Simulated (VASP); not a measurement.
# BaS (Fm-3m) in VASP: settings compared

Aim: see how the results for BaS move with the level of theory and the settings. Levels: revPBE, LDA, PBE. Tasks: equation of state, vibrations by perturbation theory, elastic constants.

Everything below comes from runs of VASP 6.6.1. Logs are shortened: lines on timing, memory, paths and dates and some standing lists are left out, and cuts for length are marked.

**1. The cell of the first run**

The structure is cubic, space group Fm-3m (No. 225). The conventional cell has a = 6.388 Å, b = 6.388 Å, c = 6.388 Å, α = 90.00°, β = 90.00°, γ = 90.00°. Within 4.2 Å of Ba (site symmetry m-3m) lie 6 S at 3.19 Å. S (site symmetry m-3m) has 6 Ba at 3.19 Å within 4.2 Å.

**2. Equation of state, revPBE**

Contents of POSCAR.step1:

```
BaS
1.0
    0.0000000000      3.0949101710      3.0949101710
    3.0949101710      0.0000000000      3.0949101710
    3.0949101710      3.0949101710      0.0000000000
Ba S
1 1
Direct
    0.0000000000      0.0000000000      0.0000000000
    0.5000000000      0.5000000000      0.5000000000
```

Contents of POSCAR.step2:

```
BaS
1.0
    0.0000000000      3.1285531347      3.1285531347
    3.1285531347      0.0000000000      3.1285531347
    3.1285531347      3.1285531347      0.0000000000
Ba S
1 1
Direct
    0.0000000000      0.0000000000      0.0000000000
    0.5000000000      0.5000000000      0.5000000000
```

Contents of POSCAR.step3:

```
BaS
1.0
    0.0000000000      3.1614876932      3.1614876932
    3.1614876932      0.0000000000      3.1614876932
    3.1614876932      3.1614876932      0.0000000000
Ba S
1 1
Direct
    0.0000000000      0.0000000000      0.0000000000
    0.5000000000      0.5000000000      0.5000000000
```

Contents of POSCAR.step4:

```
BaS
1.0
    0.0000000000      3.1937500000      3.1937500000
    3.1937500000      0.0000000000      3.1937500000
    3.1937500000      3.1937500000      0.0000000000
Ba S
1 1
Direct
    0.0000000000      0.0000000000      0.0000000000
    0.5000000000      0.5000000000      0.5000000000
```

Contents of POSCAR.step5:

```
BaS
1.0
    0.0000000000      3.2253733437      3.2253733437
    3.2253733437      0.0000000000      3.2253733437
    3.2253733437      3.2253733437      0.0000000000
Ba S
1 1
Direct
    0.0000000000      0.0000000000      0.0000000000
    0.5000000000      0.5000000000      0.5000000000
```

Contents of POSCAR.step6:

```
BaS
1.0
    0.0000000000      3.2563884516      3.2563884516
    3.2563884516      0.0000000000      3.2563884516
    3.2563884516      3.2563884516      0.0000000000
Ba S
1 1
Direct
    0.0000000000      0.0000000000      0.0000000000
    0.5000000000      0.5000000000      0.5000000000
```

Contents of POSCAR.step7:

```
BaS
1.0
    0.0000000000      3.2868237526      3.2868237526
    3.2868237526      0.0000000000      3.2868237526
    3.2868237526      3.2868237526      0.0000000000
Ba S
1 1
Direct
    0.0000000000      0.0000000000      0.0000000000
    0.5000000000      0.5000000000      0.5000000000
```

Contents of INCAR:

```
GGA = RE ; ISMEAR = 0
SIGMA = 0.03 ; LWAVE = False
LCHARG = False ; ISIF = 2
NSW = 0 ; ENCUT = 450
PREC = Accurate ; LASPH = True
LREAL = False ; ALGO = Normal
EDIFF = 1E-7 ; NELM = 120
GGA_COMPAT = False ; EFERMI = MIDGAP
```

Contents of KPOINTS:

```
k-points
0
Gamma
  6 6 6
```

Potentials or basis: VASP PAW PBE potentials, release 64 (Ba_sv_GW, S_GW).

Run with:

```console
> cat potpaw_PBE.64/Ba_sv_GW/POTCAR potpaw_PBE.64/S_GW/POTCAR > POTCAR
> cp POSCAR.step1 POSCAR
> mpirun -np 1 vasp_std > vasp.out
> cp POSCAR.step2 POSCAR
> mpirun -np 1 vasp_std > vasp.out
> cp POSCAR.step3 POSCAR
> mpirun -np 1 vasp_std > vasp.out
> cp POSCAR.step4 POSCAR
> mpirun -np 1 vasp_std > vasp.out
> cp POSCAR.step5 POSCAR
> mpirun -np 1 vasp_std > vasp.out
> cp POSCAR.step6 POSCAR
> mpirun -np 1 vasp_std > vasp.out
> cp POSCAR.step7 POSCAR
> mpirun -np 1 vasp_std > vasp.out
```

OUTCAR:

```text
GGA = RE
   ISMEAR = 0
   ISIF = 2
   NSW = 0
   ENCUT = 450
   PREC = Accurate
   LASPH = True
   LREAL = False
   EDIFF = 1E-7
   NELM = 120
   EFERMI = MIDGAP

 Found     16 irreducible k-points:

 Following reciprocal coordinates:
            Coordinates               Weight
  0.000000  0.000000  0.000000      1.000000
  0.166667  0.000000  0.000000      8.000000
  0.333333  0.000000  0.000000      8.000000
  0.500000  0.000000  0.000000      4.000000
  0.166667  0.166667  0.000000      6.000000
  0.333333  0.166667  0.000000     24.000000
   k-points           NKPTS =     16   k-points in BZ     NKDIM =     16   number of bands    NBANDS=     12
   number of dos      NEDOS =    301   number of ions     NIONS =      2
   total plane-waves  NPLWV =  32768
   dimension x,y,z NGX =    32 NGY =   32 NGZ =   32
   dimension x,y,z NGXF=    64 NGYF=   64 NGZF=   64
   ions per type =               1   1
   NGX,Y,Z   is equivalent  to a cutoff of  11.44, 11.44, 11.44 a.u.
   NGXF,Y,Z  is equivalent  to a cutoff of  22.89, 22.89, 22.89 a.u.
 SYSTEM =  unknown system
   PREC   = accura    normal or accurate (medium, high low for compatibility)
   ISTART =      0    job   : 0-new  1-cont  2-samecut
   ICHARG =      2    charge: 1-file 2-atom 10-const
   ISPIN  =      1    spin polarized calculation?
   LNONCOLLINEAR =      F non collinear calculations
   LSORBIT =      F    spin-orbit coupling
   LASPH  =      T    aspherical Exc in radial PAW
   ENCUT  =  450.0 eV  33.07 Ry    5.75 a.u.   8.04  8.04  8.04*2*pi/ulx,y,z
   NELM   =    120;   NELMIN=  2; NELMDL=  0     # of ELM steps
   EDIFF  = 0.1E-06   stopping-criterion for ELM
   LREAL  =      F    real-space projection
   EDIFFG = 0.1E-05   stopping-criterion for IOM
   NSW    =      0    number of steps for IOM
   IBRION =     -1    ionic relax: 0-MD 1-quasi-New 2-CG
   NFREE  =      0    steps in history (QN), initial steepest desc. (CG)
   ISIF   =      2    stress and relaxation
   ISYM   =      2    0-nonsym 1-usesym 2-fastsym
   POTIM  = 0.5000    time-step for ionic-motion
   TEBEG  =    0.0;   TEEND  =   0.0 temperature during run

   SCALEE = 1.0000    scale energy and forces
   PSTRESS=    0.0 pullay stress
   NELECT =      16.0000    total number of electrons
   NUPDOWN=      -1.0000    fix difference up-down
   EMIN   =  10.00;   EMAX   =-10.00  energy-range for DOS
   EFERMI =   0.00;   METHOD = MIDGAP
   ISMEAR =     0;   SIGMA  =   0.03  broadening in eV -4-tet -1-fermi 0-gaus
   EFERMI_NEDOS =   21; number of points for ismear=-14 and -15
   IALGO  =     38    algorithm
   IMIX   =      4    mixing-type and parameters
     AMIX     =   0.40;   BMIX     =  1.00
     AMIX_MAG =   1.60;   BMIX_MAG =  1.00
  volume/ion in A,a.u.               =      35.51       239.62
  Fermi-wavevector in a.u.,A,eV,Ry     =   0.996158  1.882466 13.501491  0.992332
  Thomas-Fermi vector in A             =   2.128228
   LORBIT       =      0    0 simple, 1 ext, 2 COOP (PROOUT), +10 PAW based schemes
   GGA     = RE    functional components
   LHFCALC =     F    Hartree Fock is set to
   AEXX    =    0.0000 exact exchange contribution
   IVDW    =     0    specifies the selected vdW correction
   LEPSILON=     F    determine dielectric tensor
   LRPA    =     F    only Hartree local field effects (RPA)

   CSHIFT  =0.1000    complex shift for real part using Kramers Kronig

   OMEGAMAX=  -1.0    maximum frequency
 non-spin polarized calculation
 Gauss-broadening in eV      SIGMA  =   0.03
  energy-cutoff  :      450.00
  volume of cell :       71.02
 maximum number of plane-waves:      1572
   NGX = 17   NGY = 17   NGZ = 17

 number of electron      16.0000001 magnetization

 Free energy of the ion-electron system (eV)
  ---------------------------------------------------
  ext. energy  EPLUGINS =         0.00000000
  ---------------------------------------------------
  free energy    TOTEN  =       -11.09857918 eV

  energy without entropy =      -11.09857918  energy(sigma->0) =      -11.09857918

 E-fermi :   3.7786     XC(G=0):  -8.2679

 val. band max:        2.5645129659   @ k =   0.0000   0.0000   0.0000
 cond. band min:       4.9926877851   @ k =   0.5000   0.5000   0.0000
 fundamental gap:      2.4281748193
 Fermi energy:         3.7786003755

 k-point     1 :       0.0000    0.0000    0.0000
  band No.  band energies     occupation
      1     -23.7256      2.00000
      2      -8.7968      2.00000
      3      -8.7968      2.00000
      4      -8.7968      2.00000
      5      -7.6028      2.00000
      6       2.5645      2.00000
      7       2.5645      2.00000
      8       2.5645      2.00000
      9       6.0074      0.00000
     10       6.5659      0.00000
     11       6.5659      0.00000
     12       6.5659      0.00000

 k-point     2 :       0.1667    0.0000    0.0000
  band No.  band energies     occupation
      1     -23.7189      2.00000
      2      -9.0661      2.00000
      3      -8.8041      2.00000
      4      -8.8041      2.00000
      5      -7.3123      2.00000
      6       2.0145      2.00000
      7       2.3012      2.00000
      8       2.3012      2.00000
      9       6.5412      0.00000
     10       6.9132      0.00000
     11       6.9132      0.00000
     12       6.9222      0.00000

 k-point     3 :       0.3333    0.0000    0.0000
  band No.  band energies     occupation
      1     -23.7049      2.00000
      2      -9.4336      2.00000
      3      -8.8186      2.00000
      4      -8.8186      2.00000
      5      -6.9000      2.00000
      6       1.2322      2.00000
      7       1.8789      2.00000
      8       1.8789      2.00000
      9       7.0110      0.00000
     10       7.8423      0.00000
     11       7.8423      0.00000
     12       8.3033      0.00000

 k-point     4 :       0.5000    0.0000    0.0000
  band No.  band energies     occupation
      1     -23.6979      2.00000
      2      -9.5793      2.00000
      3      -8.8258      2.00000
      4      -8.8258      2.00000
      5      -6.7305      2.00000
      6       0.9157      2.00000
      7       1.7011      2.00000
      8       1.7011      2.00000
      9       7.9742      0.00000
     10       8.0269      0.00000
     11       8.6831      0.00000
     12       8.6831      0.00000

 k-point     5 :       0.1667    0.1667    0.0000
  band No.  band energies     occupation
      1     -23.7166      2.00000
      2      -9.0562      2.00000
      3      -8.8307      2.00000
      4      -8.8307      2.00000
      5      -7.3004      2.00000
      6       1.7300      2.00000
      7       2.4692      2.00000
      8       2.4692      2.00000
      9       6.0138      0.00000
     10       6.6599      0.00000
     11       7.3441      0.00000
     12       7.3592      0.00000

 k-point     6 :       0.3333    0.1667    0.0000
  band No.  band energies     occupation
      1     -23.7051      2.00000
      2      -9.2919      2.00000
      3      -8.8550      2.00000
      4      -8.8509      2.00000
      5      -7.0796      2.00000
      6       1.3977      2.00000
      7       2.1056      2.00000
      8       2.2123      2.00000
      9       6.0318      0.00000
     10       7.6307      0.00000
     11       8.1413      0.00000
     12       8.2817      0.00000

 [... further k-points ...]

------------------------ aborting loop because EDIFF is reached ----------------------------------------

  FORCE on cell =-STRESS in cart. coord.  units (eV):
  Direction    XX          YY          ZZ          XY          YZ          ZX
  --------------------------------------------------------------------------------------
  -------------------------------------------------------------------------------------
  Total       -0.6412986     -0.6412986     -0.6412986      0.0000000      0.0000000     -0.0000000
  in kB      -14.4681053    -14.4681053    -14.4681053      0.0000000      0.0000000     -0.0000000
  external PRESSURE =     -14.4681053 kB  Pullay stress =       0.0000000 kB

 VOLUME and BASIS-vectors are now :
 -----------------------------------------------------------------------------
  energy-cutoff  :      450.00
  volume of cell :       71.02
      direct lattice vectors                 reciprocal lattice vectors
     0.000000000  3.286823753  3.286823753    -0.152122547  0.152122547  0.152122547
     3.286823753  0.000000000  3.286823753     0.152122547 -0.152122547  0.152122547
     3.286823753  3.286823753  0.000000000     0.152122547  0.152122547 -0.152122547

 POSITION                                       TOTAL-FORCE (eV/Angst)
 -----------------------------------------------------------------------------------
      0.00000      0.00000      0.00000         0.000000     -0.000000     -0.000000
      3.28682      3.28682      3.28682        -0.000000      0.000000      0.000000
 -----------------------------------------------------------------------------------
    total drift:                                0.000000     -0.000000     -0.000000

  FREE ENERGIE OF THE ION-ELECTRON SYSTEM (eV)
  ---------------------------------------------------
  free  energy   TOTEN  =       -11.0985791752 eV

  energy  without entropy=      -11.0985791752  energy(sigma->0) =      -11.09857918
```

Run time: 99 s. Hardware: 1 thread of Intel Xeon Platinum 8259CL at 2.50GHz (Skylake/Cascade Lake), shared host; peak memory 0.19 GiB.

Results:

* Equilibrium volume: 34.16 Å³/atom
* Bulk modulus: 38 GPa
* Pressure derivative of the bulk modulus: 4.5

Energy against volume, from the lowest point:
```
volume (Å³/atom)  energy (meV/atom)
          29.645              91.45
          30.622              52.72
          31.599              25.86
          32.576               9.08
          33.554               0.89
          34.531               0.00
          35.508               5.42
```

Caveat: the PAW data sets were made with another functional, which shifts forces and pressure a little; spin-orbit coupling is left out, which moves the levels of the heavy elements.

**3. Vibrations by perturbation theory, LDA**

Contents of INCAR:

```
ALGO = Normal ; EDIFF = 1E-8
ENCUT = 520 ; GGA = CA
IBRION = 8 ; ISIF = 2
ISMEAR = -1 ; LASPH = True
LCHARG = True ; LREAL = False
LWAVE = False ; NELM = 60
NSW = 1 ; PREC = Accurate
SIGMA = 0.05
```

Contents of KPOINTS:

```
k-points
0
Gamma
  5 5 5
```

Contents of POSCAR:

```
BaS
1.0
    0.0000000000      3.1937500000      3.1937500000
    3.1937500000      0.0000000000      3.1937500000
    3.1937500000      3.1937500000      0.0000000000
Ba S
1 1
Direct
    0.0000000000      0.0000000000      0.0000000000
    0.5000000000      0.5000000000      0.5000000000
```

Potentials or basis: VASP PAW LDA potentials, release 64 (Ba_sv, S).

Run with:

```console
> cat potpaw_LDA.64/Ba_sv/POTCAR potpaw_LDA.64/S/POTCAR > POTCAR
> mpirun -np 1 vasp_std > vasp.out
```

OUTCAR:

```text
EDIFF = 1E-8
   ENCUT = 520
   GGA = CA
   IBRION = 8
   ISIF = 2
   ISMEAR = -1
   LASPH = True
   LREAL = False
   NELM = 60
   NSW = 1
   PREC = Accurate

 ion  position               nearest neighbor table
   1  0.000  0.000  0.000-   2 3.19   2 3.19   2 3.19   2 3.19   2 3.19   2 3.19
   2  0.500  0.500  0.500-   1 3.19   1 3.19   1 3.19   1 3.19   1 3.19   1 3.19

  LATTYP: Found a face centered cubic cell.
 ALAT       =     6.3875000000

  Lattice vectors:

 A1 = (   0.0000000000,   3.1937500000,   3.1937500000)
 A2 = (   3.1937500000,   0.0000000000,   3.1937500000)
 A3 = (   3.1937500000,   3.1937500000,   0.0000000000)

Analysis of symmetry for initial positions (statically):
=====================================================================
 Subroutine PRICEL returns:
 Original cell was already a primitive cell.

 Routine SETGRP: Setting up the symmetry group for a
 face centered cubic supercell.

 Subroutine GETGRP returns: Found 48 space group operations
[... 359 lines left out ...]

 INTERNAL STRAIN TENSOR  FOR ION    2  DIRECTION 1   (eV/Angst):
 -----------------------------------------------------------------------------
    -0.01890 -0.00000  0.00000
     0.00000  0.00313  0.00000
     0.00000  0.00000  0.00313

 INTERNAL STRAIN TENSOR FOR ION    2 for displacements in x,y,z  (eV/Angst):
          X           Y           Z          XY          YZ          ZX
  --------------------------------------------------------------------------------
  x     0.00000     0.00000     0.00000     0.00000     0.00000     0.00000
  y     0.00000     0.00000     0.00000     0.00000     0.00000     0.00000
  z     0.00000     0.00000     0.00000     0.00000     0.00000     0.00000

 SECOND DERIVATIVES (NOT SYMMETRIZED)
 ------------------------------------
               1X          1Y          1Z          2X          2Y          2Z
  1X    -1.834210    0.000000    0.000000    1.834210    0.000000    0.000000
  1Y     0.000000   -1.834210    0.000000    0.000000    1.834210    0.000000
  1Z     0.000000    0.000000   -1.834210    0.000000    0.000000    1.834210
  2X     1.843395    0.000000    0.000000   -1.843395    0.000000    0.000000
  2Y     0.000000    1.843395    0.000000    0.000000   -1.843395    0.000000
  2Z     0.000000    0.000000    1.843395    0.000000    0.000000   -1.843395

 Eigenvectors and eigenvalues of the dynamical matrix
 ----------------------------------------------------

   1 f  =    4.161047 THz    26.144630 2PiTHz  138.797589 cm-1    17.208700 meV
             X         Y         Z           dx          dy          dz
      0.000000  0.000000  0.000000     0.434206    0.000000   -0.000000
      3.193750  3.193750  3.193750    -0.900814   -0.000000   -0.000000
[... 21 lines left out ...]
   6 f/i=    0.004065 THz     0.025542 2PiTHz    0.135597 cm-1     0.016812 meV
             X         Y         Z           dx          dy          dz
      0.000000  0.000000  0.000000    -0.000233   -0.066576   -0.898350
      3.193750  3.193750  3.193750    -0.000113   -0.032091   -0.433018

--------------------------------------------------------------------------------------------------------

 ELASTIC MODULI CONTR FROM IONIC RELAXATION (kBar)
 Direction    XX          YY          ZZ          XY          YZ          ZX
 --------------------------------------------------------------------------------
 XX           0.0000      0.0000      0.0000      0.0000      0.0000      0.0000
 YY           0.0000      0.0000      0.0000      0.0000      0.0000      0.0000
 ZZ           0.0000      0.0000      0.0000      0.0000      0.0000      0.0000
 XY           0.0000      0.0000      0.0000      0.0000      0.0000      0.0000
 YZ           0.0000      0.0000      0.0000      0.0000      0.0000      0.0000
 ZX           0.0000      0.0000      0.0000      0.0000      0.0000      0.0000
 --------------------------------------------------------------------------------
```

Wall time 46 s (1 thread of AMD EPYC 9R45 (Zen 5), shared host); peak memory 0.2 GiB.

What came out:

| Quantity | Value |
| --- | --- |
| Highest phonon frequency at Γ, LO-TO splitting left out | 139 cm⁻¹ |

Phonon frequencies in cm⁻¹ (negative: imaginary):
| q point | frequencies |
| --- | --- |
| (0.000, 0.000, 0.000) | 0 0 0 139 139 139 |

Caveat: the cell stands under pressure or tension, which shifts response properties; spin-orbit coupling is left out, which moves the levels of the heavy elements.

**4. Elastic constants, PBE**

Contents of INCAR:

```
SYSTEM = BaS
  ALGO = Normal
  EDIFF = 1E-8
  ENCUT = 600
  GGA = PE
  IBRION = 6
  ISIF = 3
  ISMEAR = -1
  LASPH = .TRUE.
  LCHARG = .FALSE.
  LREAL = .FALSE.
  LWAVE = .FALSE.
  NELM = 80
  NFREE = 2
  NSW = 1
  POTIM = 0.015
  PREC = Accurate
  SIGMA = 0.05
```

Contents of KPOINTS:

```
k-points
0
G
  5 5 5
  0 0 0
```

POSCAR is that of step 3.

Potentials or basis: VASP PAW PBE potentials, release 64 (Ba_sv, S).

Run with:

```console
> cat potpaw_PBE.64/Ba_sv/POTCAR potpaw_PBE.64/S/POTCAR > POTCAR
> mpirun -np 1 vasp_std > vasp.out
```

Run time: 8.2 min. Hardware: 1 thread of Intel Xeon 8259CL, shared host; peak memory 0.25 GiB.

The run converged. Its results:

| Quantity | Value |
| --- | --- |
| Elastic constants C11, C12, C44 | 107, 19, 18 GPa |
| Voigt bulk modulus | 48 GPa |
| Highest phonon frequency at Γ, LO-TO splitting left out | 148 cm⁻¹ |

Phonon frequencies in cm⁻¹ (negative: imaginary):
```tsv
q point	frequencies
(0.000, 0.000, 0.000)	0 0 0 148 148 148
```

Elastic tensor in Voigt notation (GPa, in the Cartesian axes of the cell as first typed):
```
107  19  19   0   0   0
 19 107  19   0   0   0
 19  19 107   0   0   0
  0   0   0  18   0   0
  0   0   0   0  18   0
  0   0   0   0   0  18
```

Clamped-ion elastic tensor (GPa):
```
107  19  19   0   0   0
 19 107  19   0   0   0
 19  19 107   0   0   0
  0   0   0  18   0   0
  0   0   0   0  18   0
  0   0   0   0   0  18
```

Pressure term: the cell is under a pressure of 1.5 GPa, the mean of the first three numbers on OUTCAR's first "in kB" line. That line isn't among those quoted here. VASP's IBRION = 6 tables leave the pressure out of the nine constants of the upper-left block (C11, C12, …, C33). This is a convention, and it matters only for a stressed cell: the moduli and the test of stability need the slopes of stress against strain, which include it. So 1.5 GPa was added to those nine, and the others, such as C44, are unchanged. That makes C11 107 GPa in place of 105, and the Voigt bulk modulus 48 GPa in place of 46.

Caveat: the cell is under stress, which shifts elastic constants; spin-orbit coupling is left out, which moves the levels of the heavy elements.

(Part 1 of 2 ends here.)
